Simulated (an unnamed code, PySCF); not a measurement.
Timings for C2H8OSSi: MP2 and more

C2H8OSSi (SMILES [SiH3]OCCS) has 13 atoms, and is taken here as neutral and with spin multiplicity 1. A run at the MP2/def2-SVPD level (178 basis functions) took 5.0 min in PySCF, on 1 thread of an Intel Xeon at 2.5 GHz (Skylake/Cascade Lake).

Neighbour distances include: Si–O 1.64 Å, C–S 1.81 Å, C–O 1.41 Å, C–C 1.51 Å. Single points with forces, run with PySCF 2.14.0. Hardware for each run: 1 thread of an Intel Xeon at 2.5 GHz (Skylake/Cascade Lake).

Method  Basis                      Energy (hartree)  Correlation energy (hartree)  HOMO–LUMO gap (eV)  Dipole (D)  Wall time  Notes
HF      def2-SVP (118 functions)   −841.40803        –                             13.85               1.30        40 s
B3LYP   6-31G* (99 functions)      −843.94910        –                             6.94                1.28        1.8 min    Cartesian functions
PBE0    def2-SVP (118 functions)   −843.17352        –                             7.48                1.17        3.1 min
TPSSh   def2-SVPD (178 functions)  −843.68643        –                             6.15                1.08        7.0 min
MP2     def2-SVPD (178 functions)  −842.16558        −0.73864                      –                   –           5.0 min    13 frozen orbitals

At the same numerical settings on the same kind of machine, MP2/def2-SVPD took about 0.71 times as long as TPSSh/def2-SVPD. A ratio under one can come from fewer iterations or a quieter host. A busy host probably lengthened the run of PBE0/def2-SVP.

Another geometry was used too. Neighbour distances include: C–S 1.83 Å, Si–O 1.63 Å, C–O 1.39 Å, C–C 1.52 Å. Single point, run with the unnamed code. Settings: def2-SVP (118 functions); no search from other starts. r²SCAN-D4 result: energy −843.46637 hartree.

The MP2/def2-SVPD run was launched with:
    OMP_NUM_THREADS=1 python input.py

Times are wall-clock times, each measured once on a host shared with other jobs, which makes it rough. The results hold for the settings shown, and need not be converged.
